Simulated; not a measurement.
# C6H7Ga: results and run times by method

C6H7Ga has 14 atoms, and is taken here as neutral and with spin multiplicity 1. A run at the r²SCAN-D4/def2-SVP level (151 basis functions) took 1.9 s, on 4 threads of an Arm Neoverse V2. Every run below took under ten seconds.

Neighbour distances: Ga–C 2.15 Å, C–C 1.38 to 1.40 Å, C–H 1.08 to 1.09 Å. No bond of normal length joins C6H5Ga, H and H, which come within 0.81 Å. Single points, computed with an electronic-structure code. Hardware for each run: 4 threads of an Arm Neoverse V2.
- r²SCAN-D4 (def2-SVP, 151 functions; no search from other starts): 1.9 s; energy −2157.08115 hartree
- HF (STO-3G, 55 functions): 0.90 s; energy −2129.22780 hartree

No ratio is drawn from the two times, since the runs differ in settings.

The r²SCAN-D4/def2-SVP run was launched with `dft run input.yaml --threads 4 --pin off --max-ram 7830MiB --events-out events.jsonl --progress --plain --runs-dir runs`.

Times are wall-clock times, each measured once on a shared host, where other jobs can slow it. The times of the program are those of a development build of December 2026. Unless noted, its times include a search for a lower state from other starts. The results hold for the settings shown, and need not be converged.
